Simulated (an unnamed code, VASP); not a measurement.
# What PBE and r²SCAN cost for CS2

The system is a crystal of composition CS2. A run at the r²SCAN level (6 atoms, 13×13×3 k mesh) finished in 35 min in VASP, with 1 MPI rank on an AMD EPYC (Zen 5).

Starting cell: 6 atoms, space group P6_3/mmc, edges of 5.054, 5.054 and 6.205 Å, angles of 90°, 90° and 120°, 22.88 Å³ per atom. Relaxation of cell and atoms, run with the unnamed code. Further output: populations. Settings: plane waves to 420 eV with PAW; a 6×6×4 k mesh; spin-polarised; PBE. Result: relaxed volume 13.44 Å³/atom, no gap.

Another cell: 6 atoms, space group P6_3/mmc, edges of 2.975, 2.975 and 11.746 Å, angles of 90°, 90° and 120°, 15.00 Å³ per atom. Single point with forces, stress and fields on a grid, computed with VASP 6.6.1. Settings: plane waves to 660 eV with PAW (C, S); a 13×13×3 k mesh; no spin polarisation. r²SCAN took 35 min with 1 MPI rank on an AMD EPYC (Zen 5). Result: no gap, pressure −11.3 GPa, largest force 1.702 eV/Å.

The forces show that the atoms are well away from equilibrium. The time of r²SCAN includes a first step with PBE, which took 8.2 min.

Each step of the r²SCAN run was launched with `mpirun -np 1 vasp_std > vasp.out`.

Times are wall-clock times, each measured once on a shared host, where other jobs can slow it. Some runs may not have reached the lowest state. The results hold for the settings shown, and need not be converged.
